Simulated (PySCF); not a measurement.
# What PBE and B3LYP cost for C2H7Se2

C2H7Se2 (SMILES C[Se][SeH+]C) has 11 atoms, and is taken here with a charge of +1 and with spin multiplicity 1. A run at the B3LYP-D3(BJ)/def2-TZVP level (200 basis functions) needed 18 s in PySCF, on 1 thread of an Arm Neoverse N1.

Neighbour distances: Se–Se 2.35 Å, C–Se 1.94 Å, Se–H 1.48 Å, C–H 1.10 Å. Single points, computed with PySCF 2.14.0 (with in-house routines). Settings: def2-TZVP (200 functions); density fitting. Each run used 1 thread of an Arm Neoverse N1.

| Method | Energy (hartree) | HOMO–LUMO gap (eV) | Wall time |
| --- | --- | --- | --- |
| OPBE | −4884.65825 | 2.99 | 32 s |
| PBE-D3(BJ) | −4882.46932 | 2.88 | 35 s |
| r²SCAN-D3(BJ) | −4883.22218 | 3.24 | 49 s |
| HF | −4879.27378 | 11.13 | 7.8 s |
| B3LYP-D3(BJ) | −4883.38794 | 4.45 | 18 s |
| HSE06 | −4882.60530 | 4.13 | 41 s |
| PBE0-D3(BJ) | −4882.63476 | 4.92 | 17 s |

With matching settings and hardware, PBE0-D3(BJ) took about 0.50 times as long as PBE-D3(BJ). A ratio under one can come from fewer iterations or a quieter host. No ratio to PBE-D3(BJ) is drawn for r²SCAN-D3(BJ), since the runs differ in settings.

Each time is the wall time of a single run on a host shared with other jobs, which makes it rough. Results belong to these settings; their convergence is not shown here.
